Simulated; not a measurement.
# How long does MP2 take for Hf5?

Hf5 has 5 atoms, and is taken here as neutral and with spin multiplicity 3, which need not be its ground state. A run at the MP2/def2-TZVP level (200 basis functions) finished in 35 s, on 4 threads of an Arm Neoverse V2, building on an earlier run.

Neighbour distances: Hf–Hf 2.79 to 2.90 Å. Single points, run with an electronic-structure code. Settings: def2-TZVP (200 functions); unrestricted; no search from other starts; core potential; started from an earlier run. Each run used 4 threads of an Arm Neoverse V2.
- PBE-D4: 17 s; energy −239.99537 hartree
- r²SCAN-D4: 82 s; energy −239.92535 hartree
- HSE06-D4: 26 s; energy −239.75884 hartree
- PBE0-D4: 42 s; energy −239.75849 hartree
- ωB97M-V: 3.8 min; energy −239.32948 hartree
- MP2 (no frozen orbitals): 35 s; energy −238.45658 hartree, correlation energy −1.48735 hartree

No ratio to PBE-D4 is drawn for the higher levels, because of a start from an earlier run. ⟨S²⟩ of the unrestricted determinant reaches 5.53, against 2.00 for a pure spin state.

The MP2 run was launched with `dft run in.yaml --threads 4 --pin off --events-out ev --progress --plain --max-ram 4787MiB`.

Times are wall-clock times, each measured once on a shared host, where other jobs can slow it. The program was a development build of December 2026, and later builds may differ in speed. Results belong to these settings; their convergence is not shown here.
